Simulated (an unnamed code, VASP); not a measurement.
# How long does HSE06 take for RaS?

The system is a crystal of composition RaS. A run at the HSE06 level (2 atoms, 4×4×4 k mesh) needed 4.4 min in VASP, with 1 MPI rank on an Intel Xeon.

Cell: 2 atoms, space group P-6m2, edges of 4.494, 4.494 and 4.088 Å, angles of 90°, 90° and 120°, 35.75 Å³ per atom. Single points with forces and stress, computed with VASP 6.6.1. Settings: no spin polarisation.

| Method | Basis | k mesh | Gap (eV) | Pressure (GPa) | Wall time | Hardware |
| --- | --- | --- | --- | --- | --- | --- |
| PBE | PAW (Ra_sv, S), 500 eV | 6×6×6 | 2.02 | 0.0 | 26 s | 1 MPI rank, AMD EPYC (Zen 5) |
| r²SCAN | PAW (Ra_sv, S), 550 eV | 6×6×6 | 2.44 | −0.1 | 1.8 min | 1 MPI rank, AMD EPYC (Zen 5) |
| HSE06 | PAW (Ra_sv, S), 400 eV | 4×4×4 | 2.93 | −0.6 | 4.4 min | 1 MPI rank, Intel Xeon |

No ratio to PBE is drawn for r²SCAN or HSE06, since the runs differ in hardware or settings. The times of r²SCAN and HSE06 include a first step with PBE, which took 23 s and 8.8 s.

Starting cell: 2 atoms, space group P-6m2, edges of 4.455, 4.455 and 4.064 Å, angles of 90°, 90° and 120°, 34.92 Å³ per atom. Relaxation at fixed volume, run with the unnamed code. Settings: plane waves to 600 eV with PAW; a 6×6×6 k mesh; no spin polarisation; r²SCAN. Result: gap 2.44 eV.

Each step of the HSE06 run was launched with `mpirun -np 1 vasp_std > vasp.out`.

Each time is the wall time of a single run on a host shared with other jobs, which makes it rough. Gaps are read on the k mesh, which can miss the band edges. The results hold for the settings shown, and need not be converged.
